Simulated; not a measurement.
# GaAlBSiH4Cl: results and run times by method

GaAlBSiH4Cl has 9 atoms, and is taken here as neutral and with spin multiplicity 1. A run at the r²SCAN-D4/def2-SVP level (120 basis functions) finished in 3.0 s, on 2 threads of an Intel Xeon Platinum 8375C (Ice Lake). Every run below took under ten seconds.

Neighbour distances include: Al–Cl 2.08 Å, B–Si 1.83 Å, Al–B 2.03 Å, Si–H 1.48 Å. No bond of normal length joins AlBSiH3Cl, Ga and H, which come within 1.97 Å. Single points, computed with an electronic-structure code. Hardware for each run: 2 threads of an Intel Xeon Platinum 8375C (Ice Lake).

| Method | Basis | Energy (hartree) | HOMO–LUMO gap (eV) | Wall time | Notes |
| --- | --- | --- | --- | --- | --- |
| r²SCAN-D4 | def2-SVP (120 functions) | −2943.44660 | 1.57 | 3.0 s | no search from other starts |
| HF | STO-3G (54 functions) | −2906.54845 | – | 6.3 s |  |

No cost ratio is given, since the runs differ in settings.

The r²SCAN-D4/def2-SVP run was launched with `dft run input.yaml --threads 2 --pin off --max-ram 4350MiB --events-out events.jsonl --progress --plain --runs-dir runs`.

Times are wall-clock times, each measured once on a shared host, where other jobs can slow it. The times of the program are those of a development build of December 2026. Unless noted, its times include a search for a lower state from other starts. The results hold for the settings shown, and need not be converged.
